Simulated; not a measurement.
# What HF and r²SCAN cost for C3H10InN

C3H10InN has 15 atoms, and is taken here as neutral and with spin multiplicity 1. A run at the r²SCAN-D4/def2-SVP level (132 basis functions) needed 3.6 s, on 2 threads of an Arm Neoverse V2.

Neighbour distances include: In–N 2.44 Å, In–C 2.23 Å, C–N 1.46 to 1.47 Å, C–C 1.53 Å. Single points, computed with an electronic-structure code. Each run used 2 threads of an Arm Neoverse V2.

| Method | Basis | Energy (hartree) | HOMO–LUMO gap (eV) | Wall time | Notes |
| --- | --- | --- | --- | --- | --- |
| r²SCAN-D4 | def2-SVP (132 functions) | −365.01325 | 5.25 | 3.6 s | no search from other starts; core potential |
| HF | STO-3G (57 functions) | −5854.66696 | – | 0.56 s |  |

No ratio is drawn from the two times, since the runs differ in settings.

The r²SCAN-D4/def2-SVP run was launched with `dft run input.yaml --threads 2 --pin off --max-ram 6090MiB --events-out events.jsonl --progress --plain --runs-dir runs`.

Times are wall-clock times, each measured once on a host shared with other jobs, which makes it rough. The times of the program are those of a development build of December 2026. Unless noted, its times include a search for a lower state from other starts. The results hold for the settings shown, and need not be converged.
